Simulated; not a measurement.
# How long does r²SCAN take for PbSnO3?

The system is a crystal of composition PbSnO3. A run at the r²SCAN level (10 atoms, 10×10×4 k mesh) took 44 s, on 1 thread of an Intel Xeon 6975P-C (Granite Rapids). Every run below took under five minutes.

Cell: 10 atoms, space group Cmcm, edges of 5.877, 5.877 and 8.014 Å, angles of 90°, 90° and 147.9°, 14.70 Å³ per atom. Single points with forces and stress, computed with an electronic-structure code. Settings: a 10×10×4 k mesh; no spin polarisation. Hardware for each run: 1 thread of an Intel Xeon 6975P-C (Granite Rapids).

| Method | Basis | Gap (eV) | Pressure (GPa) | Largest force (eV/Å) | Wall time | Notes |
| --- | --- | --- | --- | --- | --- | --- |
| PBE | PAW, 420 eV | 1.87 | 0.0 | 0.001 | 2.7 min | also bands on a path, DOS, Bader charges and populations |
| r²SCAN | PAW, 500 eV | 2.31 | −5.5 | 0.375 | 44 s |  |

No cost ratio is given, since the runs differ in settings.

The r²SCAN run was launched with `dft run input.yaml --threads 1 --pin off --max-ram 2560MiB --backend cpu --events-out ev --progress --plain --runs-dir out`.

Times are wall-clock times, each measured once on a host shared with other jobs, which makes it rough. The program was a development build of December 2026, and later builds may differ in speed. Gaps are read on the k mesh, which can miss the band edges. Results belong to these settings; their convergence is not shown here.
